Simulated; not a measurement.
# CH6BBrSn: results and run times by method

CH6BBrSn has 10 atoms, and is taken here with a charge of −1 and with spin multiplicity 2. A run at the PBE0-DH/def2-mTZVP level (128 basis functions) needed 13 s, on 4 threads of an Arm Neoverse V2. Every run below took under a minute.

Neighbour distances include: B–Sn 2.23 Å, B–Br 1.96 Å, B–C 1.48 Å, Sn–H 1.73 to 1.76 Å. The geometry need not be a minimum. Single point with forces, run with an electronic-structure code. Settings: def2-TZVP (196 functions); restricted open-shell; core potential. B97 took 52 s on 4 threads of an Arm Neoverse V2. Result: energy −2854.93682 hartree.

Another geometry was used too. Neighbour distances include: B–Sn 2.31 Å, B–Br 1.86 Å, B–C 1.63 Å, Sn–H 1.70 to 1.76 Å. The geometry need not be a minimum. Single point with forces, run with an electronic-structure code. Settings: def2-mTZVP (128 functions); unrestricted; core potential. PBE0-DH (15 frozen orbitals) took 13 s on 4 threads of an Arm Neoverse V2. Result: energy −2854.46588 hartree.

The PBE0-DH/def2-mTZVP run was launched with `dft run in.yaml --threads 4 --pin off --events-out ev --progress --plain --max-ram 10444MiB`.

Times are wall-clock times, each measured once on a host shared with other jobs, which makes it rough. The program was a development build of December 2026, and later builds may differ in speed. Unless noted, its times include a search for a lower state from other starts. The results hold for the settings shown, and need not be converged.
